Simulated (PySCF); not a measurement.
# C2N2Tb: results and run times by method

C2N2Tb has 5 atoms, and is taken here with a charge of +2 and with spin multiplicity 1. A run at the TPSS level (86 basis functions) finished in 8.5 s in PySCF, on 2 threads of an Arm Neoverse V1, building on an earlier run. Every run below took under ten seconds.

Neighbour distances: Tb–N 3.29 Å, Tb–C 2.11 Å, C–N 1.18 Å. Single points with forces, computed with PySCF 2.14.0. Settings: Tb lcecp-2-SVP with ECP53, C def2-SVP, N def2-SVP (86 functions); density fitting; 7 f electrons in the core, outside the multiplicity; started from an earlier run. Hardware for each run: 2 threads of an Arm Neoverse V1.

| Method | Energy (hartree) | HOMO–LUMO gap (eV) | Wall time |
| --- | --- | --- | --- |
| BLYP | −227.98886 | 2.30 | 4.7 s |
| TPSS | −228.07969 | 2.57 | 8.5 s |

No cost ratio is given, because of a start from an earlier run.

The TPSS run was launched with `OMP_NUM_THREADS=2 python run.py`.

Times are wall-clock times, each measured once on a shared host, where other jobs can slow it. Results belong to these settings; their convergence is not shown here.
